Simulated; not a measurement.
# The cost of calculations on InSi2H6Cl

InSi2H6Cl (SMILES [SiH3][In]([SiH3])[Cl]) has 10 atoms, and is taken here as neutral and with spin multiplicity 1. A run at the CCSD(T)/def2-SVP level (110 basis functions) needed 12 s, on 2 threads of an Intel Xeon Platinum 8259CL (Cascade Lake).

Neighbour distances: In–Cl 2.40 Å, In–Si 2.60 Å, Si–H 1.49 Å. Single points, computed with an electronic-structure code. Settings: core potential. Each run used 2 threads of an Intel Xeon Platinum 8259CL (Cascade Lake).
- PBE0 (def2-TZVPD, 242 functions; also forces): 13 s; energy −1232.61198 hartree, HOMO–LUMO gap 4.86 eV, dipole 3.33 D
- MP2 (def2-TZVPP, 260 functions; 19 frozen orbitals): 9.0 s; energy −1230.88839 hartree, correlation energy −0.72581 hartree
- CCSD(T) (def2-SVP, 110 functions; 19 frozen orbitals): 12 s; energy −1230.29260 hartree, correlation energy −0.49748 hartree

No ratio to PBE0/def2-TZVPD is drawn for MP2/def2-TZVPP or CCSD(T)/def2-SVP, since the runs differ in settings.

Another geometry was used too. Neighbour distances: In–Cl 2.37 Å, In–Si 2.64 Å, Si–H 1.47 to 1.48 Å. Single point, computed with an electronic-structure code. Settings: def2-SVP (110 functions); no search from other starts; core potential. r²SCAN-D4 took 1.9 s on 2 threads of an Intel Xeon Platinum 8259CL (Cascade Lake). Result: energy −1232.63028 hartree, HOMO–LUMO gap 3.65 eV.

The CCSD(T)/def2-SVP run was launched with `dft run input.yaml --threads 2 --pin off --max-ram 4350MiB --events-out events.jsonl --progress --plain --runs-dir runs`.

Each time is the wall time of a single run on a host shared with other jobs, which makes it rough. The program was a development build of December 2026, and later builds may differ in speed. Unless noted, its times include a search for a lower state from other starts. The results hold for the settings shown, and need not be converged.
